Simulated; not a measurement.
# BSiNH4ClF at 2 levels of theory: results, times and hardware

BSiNH4ClF (SMILES NB[SiH](F)Cl) has 9 atoms, and is taken here as neutral and with spin multiplicity 3, which need not be its ground state. A run at the RPA@HF/aug-cc-pVTZ level (330 basis functions) finished in 7.0 s, on 4 threads of an Arm Neoverse N1.

Neighbour distances include: Si–Cl 2.06 Å, Si–F 1.61 Å, B–Si 2.01 Å, B–N 1.38 Å. Single points, run with an electronic-structure code. Settings: unrestricted; density fitting. Each run used 4 threads of an Arm Neoverse N1.

| Method | Basis | Energy (hartree) | Correlation energy (hartree) | Dipole (D) | Wall time | Notes |
| --- | --- | --- | --- | --- | --- | --- |
| B3LYP-D3(BJ) | def2-TZVPP (233 functions) | −931.68290 | – | 1.19 | 84 s | also forces |
| RPA@HF | aug-cc-pVTZ (330 functions) | −930.47485 | −1.05332 | – | 7.0 s | 13 frozen orbitals; no search from other starts |

No ratio is drawn from the two times, since the runs differ in settings.

The RPA@HF/aug-cc-pVTZ run was launched with `dft run in.yaml --threads 4 --pin off --events-out ev --progress --plain --max-ram 10444MiB`.

Each time is the wall time of a single run on a host shared with other jobs, which makes it rough. The times of the program are those of a development build of December 2026. Unless noted, its times include a search for a lower state from other starts. Results belong to these settings; their convergence is not shown here.
